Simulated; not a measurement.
# How long does PBE0 take for C2H9AlOS?

C2H9AlOS (SMILES [CH3][Al-]([CH3])([OH])[SH2+]) has 14 atoms, and is taken here as neutral and with spin multiplicity 3, which need not be its ground state. A run at the PBE0/def2-SVPD level (186 basis functions) needed 82 s, on 2 threads of an Arm Neoverse V1. Every run below took under five minutes.

Neighbour distances include: Al–S 2.66 Å, Al–O 1.74 Å, Al–C 1.96 Å, S–H 1.35 to 1.36 Å. Single point, run with an electronic-structure code. Settings: def2-SVPD (186 functions); unrestricted. PBE0 took 82 s on 2 threads of an Arm Neoverse V1. Result: energy −796.59788 hartree.

Another geometry was used too. Neighbour distances include: Al–S 2.63 Å, Al–O 1.73 Å, Al–C 1.96 Å, S–H 1.34 Å. Single point, run with an electronic-structure code. Settings: cc-pVDZ (123 functions); unrestricted. PBEsol-D3(BJ)-ATM took 11 s on 4 threads of an Arm Neoverse V2. Result: energy −795.07697 hartree.

The PBE0/def2-SVPD run was launched with `dft run input.yaml --threads 2 --pin off --max-ram 5220MiB --events-out events.jsonl --progress --plain --runs-dir runs`.

Times are wall-clock times, each measured once on a shared host, where other jobs can slow it. The program was a development build of December 2026, and later builds may differ in speed. Unless noted, its times include a search for a lower state from other starts. The results hold for the settings shown, and need not be converged.
